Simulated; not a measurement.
# The cost of calculations on C2H11NSi2

C2H11NSi2 (SMILES C[SiH2]N[SiH2]C) has 16 atoms, and is taken here as neutral and with spin multiplicity 1. A run at the CCSD(T)/def2-SVP level (133 basis functions) took 15 s, on 4 threads of an Arm Neoverse V1.

Neighbour distances include: Si–N 1.76 Å, Si–C 1.89 Å, Si–H 1.51 Å, N–H 1.02 Å. Single points, computed with an electronic-structure code. Hardware for each run: 4 threads of an Arm Neoverse V1.

| Method | Basis | Energy (hartree) | Correlation energy (hartree) | Wall time | Notes |
| --- | --- | --- | --- | --- | --- |
| MP2 | def2-TZVPP (331 functions) | −715.43221 | −0.82596 | 9.9 s | 13 frozen orbitals |
| CCSD(T) | def2-SVP (133 functions) | −715.00184 | −0.76008 | 15 s | 13 frozen orbitals |

No ratio is drawn from the two times, since the runs differ in settings.

Another geometry was used too. Neighbour distances include: Si–N 1.74 Å, Si–C 1.90 Å, Si–H 1.46 to 1.47 Å, N–H 1.01 Å. Single point, run with an electronic-structure code. Settings: def2-SVP (133 functions); no search from other starts. r²SCAN-D4 took 9.7 s on 2 threads of an Intel Xeon at 2.5 GHz (Skylake/Cascade Lake). Result: energy −716.20781 hartree, HOMO–LUMO gap 6.42 eV.

The CCSD(T)/def2-SVP run was launched with `dft run input.yaml --threads 4 --pin off --max-ram 7830MiB --events-out events.jsonl --progress --plain --runs-dir runs`.

Each time is the wall time of a single run on a host shared with other jobs, which makes it rough. The times of the program are those of a development build of December 2026. Unless noted, its times include a search for a lower state from other starts. The results hold for the settings shown, and need not be converged.
